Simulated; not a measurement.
# The cost of calculations on AlSi48C48

The system is a supercell of composition AlSi48C48 with a charge of −1 per cell. A run at the HSE06 level (97 atoms, 1×1×1 shifted k mesh) took 16 s, on one NVIDIA GB200 GPU and 8 threads of an Arm Neoverse V2.

Cell: 97 atoms, edges of 9.234, 10.663 and 10.076 Å, angles of 90°, 10.23 Å³ per atom. Single point with forces, populations and analysis of states, run with an electronic-structure code. Settings: plane waves to 420 eV with PAW; a 1×1×1 shifted k mesh; no spin polarisation; symmetry off. HSE06 took 16 s on one NVIDIA GB200 GPU and 8 threads of an Arm Neoverse V2. Result: largest force 0.374 eV/Å.

At one k point in this cell, the results of HSE06 may be off.

Starting cell: 97 atoms, edges of 9.234, 10.663 and 10.076 Å, angles of 90°, 10.23 Å³ per atom. Its atoms' positions may differ from those above. Relaxation of the atoms, computed with an electronic-structure code. Further output: populations. Settings: plane waves to 420 eV with PAW; a 1×1×1 shifted k mesh; no spin polarisation; symmetry off. PBEsol took 7.0 s on one NVIDIA GB200 GPU and 8 threads of an Arm Neoverse V2. Result: gap 0.14 eV.

The HSE06 run was launched with `dft run in.yaml --threads 8 --pin off --max-ram 118750MiB --runs-dir r --events-out ev --progress --plain --backend cuda --devices 0, --max-vram 170GiB`.

Each time is the wall time of a single run on a shared host, where other jobs can slow it. Other jobs may have used the GPU too. The times of the program are those of a development build of December 2026. Gaps lie between the cell's highest filled and lowest empty level on the k mesh. Results belong to these settings; their convergence is not shown here.
